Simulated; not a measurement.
# Ga33Sb31: results and run times by method

The system is a supercell of composition Ga33Sb31 with a charge of −1 per cell. A run at the HSE06 level (64 atoms, 1×1×1 shifted k mesh) needed 7.0 min, on one NVIDIA H100 GPU and 11 threads of an AMD EPYC 7R13 (Zen 3). Every run below took under ten minutes.

Cell: 64 atoms, edges of 12.227 Å, angles of 90°, 28.56 Å³ per atom. Single point with forces, populations and analysis of states, computed with an electronic-structure code. Settings: plane waves to 420 eV with PAW; a 1×1×1 shifted k mesh; spin-polarised; symmetry off. HSE06 took 7.0 min on one NVIDIA H100 GPU and 11 threads of an AMD EPYC 7R13 (Zen 3). Result: largest force 0.484 eV/Å.

At one k point in this cell, the results of HSE06 may be off.

Starting cell: 64 atoms, edges of 12.227 Å, angles of 90°, 28.56 Å³ per atom. Its atoms' positions may differ from those above. Relaxation of the atoms, run with an electronic-structure code. Further output: populations. Settings: plane waves to 420 eV with PAW; a 1×1×1 shifted k mesh; spin-polarised; symmetry off. PBEsol took 45 s on one NVIDIA H100 GPU and 11 threads of an AMD EPYC 7R13 (Zen 3). Result: no gap, net moment 0.85 μB.

The HSE06 run was launched with `dft run in.yaml --threads 11 --pin off --max-ram 161500MiB --runs-dir r --events-out ev --progress --plain --backend cuda --devices 0, --max-vram 75GiB`.

Times are wall-clock times, each measured once on a shared host, where other jobs can slow it. Other jobs may have used the GPU too. The times of the program are those of a development build of December 2026. With spin, its times can include a search for a lower state. The 1×1×1 mesh is coarse, and a denser one would cost more. Results belong to these settings; their convergence is not shown here.
